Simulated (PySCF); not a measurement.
The cost of calculations on C6H7BrO

C6H7BrO (SMILES O=C1CCCC=C1Br) has 15 atoms, and is taken here as neutral and with spin multiplicity 1. An NMR calculation at the X3LYP/def2-SVP level (165 basis functions) finished in 23 s in PySCF, on 1 thread of an Intel Xeon at 2.8 GHz.

Neighbour distances: C–Br 1.91 Å, C–O 1.20 Å, C–C 1.33 to 1.53 Å, C–H 1.08 to 1.10 Å. NMR calculation, run with PySCF 2.14.0 (with in-house routines). Settings: def2-SVP (165 functions); density fitting. X3LYP took 23 s on 1 thread of an Intel Xeon at 2.8 GHz. Result: mean C shielding 97.0 ppm, mean H shielding 28.92 ppm, HOMO–LUMO gap 5.29 eV.

Another geometry was used too. Neighbour distances: C–Br 1.90 Å, C–O 1.21 Å, C–C 1.33 to 1.53 Å, C–H 1.08 to 1.10 Å. NMR calculation with field gradients, run with PySCF 2.14.0 (with in-house routines). Settings: pcSseg-1 (195 functions); density fitting; continuum solvent, dichloromethane. KT3 took 31 s on 1 thread of an Intel Xeon at 2.8 GHz. Result: mean C shielding 88.7 ppm, mean H shielding 28.44 ppm, HOMO–LUMO gap 3.50 eV.

Each time is the wall time of a single run on a shared host, where other jobs can slow it. Results belong to these settings; their convergence is not shown here.
